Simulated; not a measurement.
# C4H9FN2Si: results and run times by method

C4H9FN2Si (SMILES FC=CC1CN[SiH2]N1) has 17 atoms, and is taken here as neutral and with spin multiplicity 1. A run at the r²SCAN-D4/def2-SVP level (161 basis functions) finished in 1.9 s, on 4 threads of an Arm Neoverse V2. Every run below took under ten seconds.

Neighbour distances include: Si–N 1.71 to 1.73 Å, C–F 1.34 Å, C–N 1.44 Å, C–C 1.32 to 1.54 Å. Single points, run with an electronic-structure code. Each one ran with 4 threads of an Arm Neoverse V2.
- r²SCAN-D4 (def2-SVP, 161 functions; no search from other starts): 1.9 s; energy −656.08590 hartree
- HF (STO-3G, 53 functions): 0.20 s; energy −645.98044 hartree

No ratio is drawn from the two times, since the runs differ in settings.

The r²SCAN-D4/def2-SVP run was launched with `dft run input.yaml --threads 4 --pin off --max-ram 7830MiB --events-out events.jsonl --progress --plain --runs-dir runs`.

Times are wall-clock times, each measured once on a shared host, where other jobs can slow it. The program was a development build of December 2026, and later builds may differ in speed. Unless noted, its times include a search for a lower state from other starts. The results hold for the settings shown, and need not be converged.
